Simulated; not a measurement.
# SrICl at 2 levels of theory: results, times and hardware

The system is a crystal of composition SrICl. A relaxation of cell and atoms at the r²SCAN+rVV10 level (6 atoms, 6×6×6 k mesh) finished in 3.3 min, on 2 threads of an Arm Neoverse N1. Every run below took under five minutes.

Starting cell: 6 atoms, space group R-3m, edges of 11.355 Å, angles of 24.4°, 36.59 Å³ per atom. Relaxation of cell and atoms, run with an electronic-structure code. Settings: plane waves to 500 eV with PAW; a 6×6×6 k mesh; no spin polarisation. r²SCAN+rVV10 took 3.3 min on 2 threads of an Arm Neoverse N1. Result: relaxed volume 36.79 Å³/atom, gap 4.73 eV.

Starting cell: 6 atoms, space group P1, edges of 11.399, 11.414 and 11.416 Å, angles of 24.4°, 24.4° and 24.3°, 37.11 Å³ per atom. Relaxation of cell and atoms, computed with an electronic-structure code. Further output: fields on a grid. Settings: plane waves to 420 eV with PAW; a 4×4×4 k mesh; no spin polarisation. PBEsol took 3.4 min on 2 threads of an Arm Neoverse N1. Result: relaxed volume 36.59 Å³/atom, gap 4.29 eV.

The r²SCAN+rVV10 run was launched with `dft run input.yaml --threads 2 --pin off --max-ram 2211MiB --backend cpu --events-out ev --progress --plain --runs-dir out`.

Times are wall-clock times, each measured once on a host shared with other jobs, which makes it rough. The program was a development build of December 2026, and later builds may differ in speed. Gaps are read on the k mesh, which can miss the band edges. Results belong to these settings; their convergence is not shown here.
